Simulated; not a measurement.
# How long does r²SCAN take for CH5BCaGe?

CH5BCaGe has 9 atoms, and is taken here as neutral and with spin multiplicity 1. A run at the r²SCAN-D4/def2-SVP level (109 basis functions) took 3.3 s, on 2 threads of an Intel Xeon at 2.7 GHz. Every run below took under ten seconds.

Neighbour distances include: Ca–Ge 2.71 Å, Ge–C 2.18 Å, B–Ge 2.14 Å, Ca–C 3.02 Å. Single points, run with an electronic-structure code. Each run used 2 threads of an Intel Xeon at 2.7 GHz.

| Method | Basis | Energy (hartree) | Wall time | Notes |
| --- | --- | --- | --- | --- |
| r²SCAN-D4 | def2-SVP (109 functions) | −2819.96362 | 3.3 s | no search from other starts |
| HF | STO-3G (46 functions) | −2786.20361 | 0.43 s |  |

No cost ratio is given, since the runs differ in settings.

The r²SCAN-D4/def2-SVP run was launched with `dft run input.yaml --threads 2 --pin off --max-ram 4350MiB --events-out events.jsonl --progress --plain --runs-dir runs`.

Each time is the wall time of a single run on a host shared with other jobs, which makes it rough. The program was a development build of December 2026, and later builds may differ in speed. Unless noted, its times include a search for a lower state from other starts. Results belong to these settings; their convergence is not shown here.
